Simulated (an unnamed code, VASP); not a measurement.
# The cost of calculations on Ga6Si20P6

The system is an interface cell of composition Ga6Si20P6. A run at the HSE06 level (32 atoms, 4×3×1 k mesh) needed 60 s in the unnamed code, on one NVIDIA H100 GPU and 4 threads of an AMD EPYC 7R13 (Zen 3).

Cell: 32 atoms, edges of 3.846, 5.438 and 30.735 Å, angles of 90°. Single points with forces, populations, fields on a grid and analysis of states, run with the unnamed code. Settings: a 4×3×1 k mesh; no spin polarisation. Each run used one NVIDIA H100 GPU and 4 threads of an AMD EPYC 7R13 (Zen 3).
- r²SCAN (plane waves to 500 eV with PAW): 8.3 s; gap 0.96 eV, largest force 0.042 eV/Å
- HSE06 (plane waves to 420 eV with PAW): 60 s; gap 1.34 eV, largest force 0.109 eV/Å

No cost ratio is given, since the runs differ in settings.

The cell is the same as above. Single points with forces and stress, run with VASP 6.6.1. Settings: no spin polarisation.
- PBEsol (plane waves to 400 eV with PAW (Ga_d, P, Si); 6×4×1 mesh): gap 0.64 eV, largest force 0.013 eV/Å
- r²SCAN (plane waves to 440 eV with PAW (Ga_d, P, Si); 4×3×1 mesh; also fields on a grid): gap 0.97 eV, largest force 0.074 eV/Å

The HSE06 run was launched with `dft run in.yaml --threads 4 --pin off --max-ram 42750MiB --runs-dir r --events-out ev --progress --plain --backend cuda --devices 0, --max-vram 37GiB`.

Each time is the wall time of a single run on a host shared with other jobs, which makes it rough. Other jobs may have used the GPU too. The unnamed code was a development build of December 2026, and later builds may differ in speed. Gaps lie between the cell's highest filled and lowest empty level on the k mesh. The results hold for the settings shown, and need not be converged.
